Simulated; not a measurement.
# ZrSiH4OCl4: results and run times by method

ZrSiH4OCl4 has 11 atoms, and is taken here as neutral and with spin multiplicity 1. A run at the CCSD(T)/def2-TZVPP level finished in 5.0 min, on 8 threads of an Intel Xeon 6975P-C (Granite Rapids). Every run below took under ten minutes.

Neighbour distances include: Zr–Cl 2.33 to 2.78 Å, Zr–Si 3.52 Å, Zr–O 2.03 Å, Si–O 1.70 Å. The geometry comes from a search for a transition state. Single points, run with an electronic-structure code. Settings: def2-TZVPP; core potential. Each one ran with 8 threads of an Intel Xeon 6975P-C (Granite Rapids).

| Method | Energy (hartree) | Dipole (D) | Wall time | Notes |
| --- | --- | --- | --- | --- |
| LDA | −2247.67003 | 2.84 | 1.5 s | also forces |
| PBE-D4 | −2254.47745 | 2.78 | 2.0 s | also forces |
| B97M-V | −2254.88109 | 2.73 | 6.3 s | also forces |
| r²SCAN-D4 | −2255.28950 | 2.87 | 3.5 s | also forces |
| B3LYP-D4 | −2255.55938 | 2.88 | 4.7 s | also forces |
| PBE0-D4 | −2254.62428 | 2.92 | 4.5 s | also forces |
| ωB97M-V | −2255.21347 | 2.92 | 9.0 s | also forces |
| PBE-QIDH | −2254.13353 | – | 5.0 s |  |
| MP2 | −2252.61027 | – | 3.7 s |  |
| CCSD(T) | −2252.74889 | – | 5.0 min |  |

On like hardware and at like settings, r²SCAN-D4 took about 1.7 times as long as PBE-D4, and ωB97M-V about 4.4 times. No ratio to PBE-D4 is drawn for PBE-QIDH, MP2 or CCSD(T), since the runs differ in settings.

The CCSD(T) run was launched with `dft run input.yaml --threads 8 --pin off --max-ram 18432MiB --backend cpu --events-out ev --progress --plain --runs-dir out`.

Times are wall-clock times, each measured once on a shared host, where other jobs can slow it. The times of the program are those of a development build of December 2026. Unless noted, its times include a search for a lower state from other starts. The results hold for the settings shown, and need not be converged.
